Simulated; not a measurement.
# Timings for BSiN2H3: HF and r²SCAN

BSiN2H3 (SMILES N#[Si]BN) has 7 atoms, and is taken here as neutral and with spin multiplicity 1. A run at the r²SCAN-D4/def2-SVP level (75 basis functions) took 4.8 s, on 1 thread of an Intel Xeon at 2.5 GHz (Skylake/Cascade Lake). Every run below took under ten seconds.

Neighbour distances include: Si–N 1.56 Å, B–Si 1.94 Å, B–N 1.38 Å, N–H 1.01 Å. Single points, computed with an electronic-structure code. Each one ran with 1 thread of an Intel Xeon at 2.5 GHz (Skylake/Cascade Lake).
- r²SCAN-D4 (def2-SVP, 75 functions; no search from other starts): 4.8 s; energy −425.27763 hartree
- HF (STO-3G, 27 functions): 0.82 s; energy −419.07342 hartree

No ratio is drawn from the two times, since the runs differ in settings. A busy host probably lengthened the run of r²SCAN-D4/def2-SVP.

The r²SCAN-D4/def2-SVP run was launched with `dft run input.yaml --threads 1 --pin off --max-ram 2610MiB --events-out events.jsonl --progress --plain --runs-dir runs`.

Times are wall-clock times, each measured once on a shared host, where other jobs can slow it. The program was a development build of December 2026, and later builds may differ in speed. Unless noted, its times include a search for a lower state from other starts. Results belong to these settings; their convergence is not shown here.
